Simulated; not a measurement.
W17CuS36: results and run times by method

The system is a supercell of composition W17CuS36 with a charge of −2 per cell. A run at the HSE06 level (54 atoms, 1×1×1 shifted k mesh) needed 88 s, on one NVIDIA H100 GPU and 2 threads of an AMD EPYC 7R13 (Zen 3), building on an earlier run.

Cell: 54 atoms, edges of 9.381, 9.381 and 12.165 Å, angles of 90°, 90° and 120°, 17.17 Å³ per atom. Single points with forces, run with an electronic-structure code. Settings: a 1×1×1 shifted k mesh; spin-polarised; total moment held. Each one ran with one NVIDIA H100 GPU and 2 threads of an AMD EPYC 7R13 (Zen 3).

Method  Basis                         Gap (eV)  Largest force (eV/Å)  Net moment (μB)  Wall time  Notes
LDA     PAW (an earlier set), 420 eV  0.15      0.449                 1.00             14 s
PBE     PAW (an earlier set), 550 eV  0.22      0.025                 1.00             11 s
r²SCAN  PAW (an earlier set), 500 eV  0.34      0.332                 1.00             17 s
HSE06   PAW (an earlier set), 420 eV  –         0.563                 –                88 s       started from an earlier run; also populations, field gradients and analysis of states

No ratio to PBE is drawn for r²SCAN or HSE06, since the runs differ in settings. At one k point in this cell, the results of HSE06 may be off.

Times are wall-clock times, each measured once on a shared host, where other jobs can slow it. Other jobs may have used the GPU too. The program was a development build of December 2026, and later builds may differ in speed. With spin, its times can include a search for a lower state. Gaps lie between the cell's highest filled and lowest empty level on the k mesh. The 1×1×1 mesh is coarse, and a denser one would cost more. Some runs may not have reached the lowest state. The results hold for the settings shown, and need not be converged.
